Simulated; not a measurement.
# Timings for RbEuO2: PBE, r²SCAN and more

The system is a crystal of composition RbEuO2. A run at the r²SCAN+U level (4 atoms, 6×6×6 k mesh) took 47 s, on 4 threads of an Arm Neoverse V2. Every run below took under a minute.

Cell: 4 atoms, space group R-3m, edges of 6.813 Å, angles of 30.4°, 17.98 Å³ per atom. Single points with forces, stress and populations, run with an electronic-structure code. Settings: a 6×6×6 k mesh; spin-polarised. Each one ran with 4 threads of an Arm Neoverse V2.
- LDA+U (plane waves to 420 eV with PAW; U = 3 eV on Eu): 5.7 s; gap 0.27 eV, pressure −7.6 GPa, largest force 1.668 eV/Å, net moment 6.00 μB
- PBE+U (plane waves to 420 eV with PAW; U = 3 eV on Eu): 5.5 s; gap 0.44 eV, pressure −0.6 GPa, largest force 1.472 eV/Å, net moment 6.00 μB
- r²SCAN+U (plane waves to 500 eV with PAW; U = 2.5 eV on Eu; also fields on a grid): 47 s; gap 0.86 eV, pressure −3.0 GPa, largest force 1.665 eV/Å, net moment 6.00 μB

No ratio to PBE+U is drawn for r²SCAN+U, since the runs differ in settings. The forces show that the atoms are well away from equilibrium.

The r²SCAN+U run was launched with `dft run input.yaml --threads 4 --pin off --max-ram 6144MiB --backend cpu --events-out ev --progress --plain --runs-dir out`.

Each time is the wall time of a single run on a host shared with other jobs, which makes it rough. The program was a development build of December 2026, and later builds may differ in speed. With spin, its times can include a search for a lower state. Gaps are read on the k mesh, which can miss the band edges. The results hold for the settings shown, and need not be converged.
